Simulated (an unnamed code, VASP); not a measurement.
# The cost of calculations on C63Sb

The system is a supercell of composition C63Sb with a charge of −1 per cell. A run at the HSE06 level (64 atoms, 1×1×1 shifted k mesh) finished in 52 s in the unnamed code, on 7 threads of an Arm Neoverse V2.

Cell: 64 atoms, edges of 7.108 Å, angles of 90°, 5.61 Å³ per atom. Single point with forces, populations and analysis of states, run with the unnamed code. Settings: plane waves to 420 eV with PAW; a 1×1×1 shifted k mesh; no spin polarisation; symmetry off. HSE06 took 52 s on 7 threads of an Arm Neoverse V2. Result: largest force 0.331 eV/Å.

At one k point in this cell, the results of HSE06 may be off.

The cell is the same as above. Single point with forces, stress and fields on a grid, computed with VASP 6.6.1. Settings: plane waves to 520 eV with PAW (C, Sb); a 1×1×1 shifted k mesh; no spin polarisation; symmetry off; PBEsol. Result: largest force 0.597 eV/Å.

The forces show that the atoms are well away from equilibrium.

The HSE06 run was launched with `dft run in.yaml --threads 7 --pin off --max-ram 13300MiB --runs-dir r --events-out ev --progress --plain`.

Times are wall-clock times, each measured once on a host shared with other jobs, which makes it rough. The times of the unnamed code are those of a development build of December 2026. The 1×1×1 mesh is coarse, and a denser one would cost more. The results hold for the settings shown, and need not be converged.
